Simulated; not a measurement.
# BSnH2O2: results and run times by method

BSnH2O2 (SMILES [O]1[BH-]2[O][SnH]12) has 6 atoms, and is taken here with a charge of −1 and with spin multiplicity 1. A run at the CCSD(T)/def2-SVPD level (114 basis functions) finished in 9.6 s, on 2 threads of an Arm Neoverse V1.

Neighbour distances include: Sn–O 2.17 Å, B–Sn 2.54 Å, B–O 1.37 Å, Sn–H 1.83 Å. Single points, run with an electronic-structure code. Settings: core potential. Each run used 2 threads of an Arm Neoverse V1.
- MP2 (def2-TZVPPD, 207 functions; 7 frozen orbitals): 6.6 s; energy −390.05686 hartree, correlation energy −0.91004 hartree
- CCSD(T) (def2-SVPD, 114 functions; 7 frozen orbitals): 9.6 s; energy −389.57850 hartree, correlation energy −0.64188 hartree

No ratio is drawn from the two times, since the runs differ in settings.

Another geometry was used too. Neighbour distances include: Sn–O 2.20 Å, B–Sn 2.56 Å, B–O 1.35 Å, Sn–H 2.01 Å. Single point, computed with an electronic-structure code. Settings: def2-SVPD (114 functions); no search from other starts; core potential. r²SCAN-D4 took 2.5 s on 2 threads of an Arm Neoverse V1. Result: energy −390.82918 hartree.

The CCSD(T)/def2-SVPD run was launched with `dft run input.yaml --threads 2 --pin off --max-ram 4350MiB --events-out events.jsonl --progress --plain --runs-dir runs`.

Each time is the wall time of a single run on a host shared with other jobs, which makes it rough. The program was a development build of December 2026, and later builds may differ in speed. Unless noted, its times include a search for a lower state from other starts. Results belong to these settings; their convergence is not shown here.
